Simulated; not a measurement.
What r²SCAN and CCSD(T) cost for C6H5NO2

C6H5NO2 (SMILES C#Cc1ncoc1OC) has 14 atoms, and is taken here as neutral and with spin multiplicity 1. A run at the CCSD(T)/def2-SVP level (151 basis functions) took 2.0 min, on 2 threads of an Intel Xeon at 2.5 GHz (Skylake/Cascade Lake). Every run below took under five minutes.

Neighbour distances: C–O 1.31 to 1.41 Å, C–N 1.28 to 1.39 Å, C–C 1.21 to 1.42 Å, C–H 1.07 to 1.10 Å. Single points, computed with an electronic-structure code. Hardware for each run: 2 threads of an Intel Xeon at 2.5 GHz (Skylake/Cascade Lake).

Method   Basis                       Energy (hartree)  Correlation energy (hartree)  Wall time  Notes
MP2      def2-TZVPP (349 functions)  −435.94692        −1.59072                      56 s       9 frozen orbitals
CCSD(T)  def2-SVP (151 functions)    −435.23650        −1.38213                      2.0 min    9 frozen orbitals

No ratio is drawn from the two times, since the runs differ in settings.

Another geometry was used too. Neighbour distances: C–O 1.33 to 1.42 Å, C–N 1.28 to 1.38 Å, C–C 1.20 to 1.40 Å, C–H 1.05 to 1.09 Å. Single point, run with an electronic-structure code. Settings: def2-SVP (151 functions); no search from other starts. r²SCAN-D4 took 6.3 s on 2 threads of an Intel Xeon at 2.5 GHz (Skylake/Cascade Lake). Result: energy −436.17660 hartree, HOMO–LUMO gap 4.46 eV.

The CCSD(T)/def2-SVP run was launched with:
    dft run input.yaml --threads 2 --pin off --max-ram 5220MiB --events-out events.jsonl --progress --plain --runs-dir runs

Each time is the wall time of a single run on a shared host, where other jobs can slow it. The program was a development build of December 2026, and later builds may differ in speed. Unless noted, its times include a search for a lower state from other starts. The results hold for the settings shown, and need not be converged.
